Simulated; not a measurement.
# How long does PBE0 take for C3CoNO3S?

C3CoNO3S has 9 atoms, and is taken here with a charge of −1 and with spin multiplicity 2. A run at the PBE0-D4/def2-TZVPD level (362 basis functions) finished in 97 s, on 4 threads of an Arm Neoverse V2. Every run below took under five minutes.

Neighbour distances include: Co–N 1.63 Å, Co–C 1.76 to 1.80 Å, C–S 1.54 Å, N–O 1.14 Å. Single points, run with an electronic-structure code. Settings: def2-TZVPD (362 functions); unrestricted; no search from other starts. Each run used 4 threads of an Arm Neoverse V2.
- PBE-D4 (started from an earlier run): 68 s; energy −2175.18154 hartree
- r²SCAN-D4 (started from an earlier run): 2.4 min; energy −2175.72938 hartree
- PBE0-D4: 97 s; energy −2175.09264 hartree

No ratio to PBE-D4 is drawn for r²SCAN-D4 or PBE0-D4, because of different settings or a start from an earlier run. The highest filled level lies above zero in at least one run, where the extra charge is then held only by the finite basis.

The PBE0-D4 run was launched with `dft run in.yaml --threads 4 --pin off --events-out ev --progress --plain --max-ram 4787MiB`.

Times are wall-clock times, each measured once on a shared host, where other jobs can slow it. The times of the program are those of a development build of December 2026. The results hold for the settings shown, and need not be converged.
